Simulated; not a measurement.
# GaAlN2H2 at 2 levels of theory: results, times and hardware

GaAlN2H2 has 6 atoms, and is taken here as neutral and with spin multiplicity 1. A run at the r²SCAN-D4/def2-SVP level (88 basis functions) needed 0.99 s, on 2 threads of an Intel Xeon Platinum 8375C (Ice Lake).

Neighbour distances: Ga–N 1.90 Å, Al–N 1.76 Å, N–N 1.24 Å, Al–H 1.54 Å. Single points, computed with an electronic-structure code. Hardware for each run: 2 threads of an Intel Xeon Platinum 8375C (Ice Lake).

| Method | Basis | Energy (hartree) | HOMO–LUMO gap (eV) | Wall time | Notes |
| --- | --- | --- | --- | --- | --- |
| r²SCAN-D4 | def2-SVP (88 functions) | −2277.42805 | 0.26 | 0.99 s | no search from other starts |
| HF | STO-3G (39 functions) | −2248.42891 | – | 1.1 s |  |

No cost ratio is given, since the runs differ in settings.

The r²SCAN-D4/def2-SVP run was launched with `dft run input.yaml --threads 2 --pin off --max-ram 4350MiB --events-out events.jsonl --progress --plain --runs-dir runs`.

Each time is the wall time of a single run on a host shared with other jobs, which makes it rough. The program was a development build of December 2026, and later builds may differ in speed. Unless noted, its times include a search for a lower state from other starts. Results belong to these settings; their convergence is not shown here.
